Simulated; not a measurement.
# CH4NZn at 3 levels of theory: results, times and hardware

CH4NZn (SMILES [NH2+]=[CH][ZnH]) has 7 atoms, and is taken here with a charge of +1 and with spin multiplicity 1. A run at the CCSD(T)/def2-TZVP level (134 basis functions) needed 2.0 min, on 1 thread of an AMD EPYC (Zen 3).

Neighbour distances include: Zn–C 2.14 Å, C–N 1.27 Å, Zn–H 1.48 Å, N–H 1.02 Å. Single points, computed with an electronic-structure code. Each run used 1 thread of an AMD EPYC (Zen 3).
- r²SCAN-D4 (def2-SVP, 79 functions; no search from other starts): 6.0 s; energy −1873.96430 hartree, HOMO–LUMO gap 4.02 eV
- HF (STO-3G, 32 functions): 9.0 s; energy −1850.45614 hartree

No ratio is drawn from the two times, since the runs differ in settings. A busy host probably lengthened the run of HF/STO-3G.

Another geometry was used too. Neighbour distances include: Zn–C 2.04 Å, C–N 1.28 Å, Zn–H 1.52 Å, N–H 1.02 to 1.03 Å. Single point, computed with an electronic-structure code. Settings: def2-TZVP (134 functions). CCSD(T) (7 frozen orbitals) took 2.0 min on 1 thread of an AMD EPYC (Zen 3). Result: energy −1873.20816 hartree, correlation energy −0.98646 hartree.

The CCSD(T)/def2-TZVP run was launched with `dft run input.yaml --threads 1 --pin off --max-ram 2610MiB --events-out events.jsonl --progress --plain --runs-dir runs`.

Times are wall-clock times, each measured once on a host shared with other jobs, which makes it rough. The program was a development build of December 2026, and later builds may differ in speed. Unless noted, its times include a search for a lower state from other starts. The results hold for the settings shown, and need not be converged.
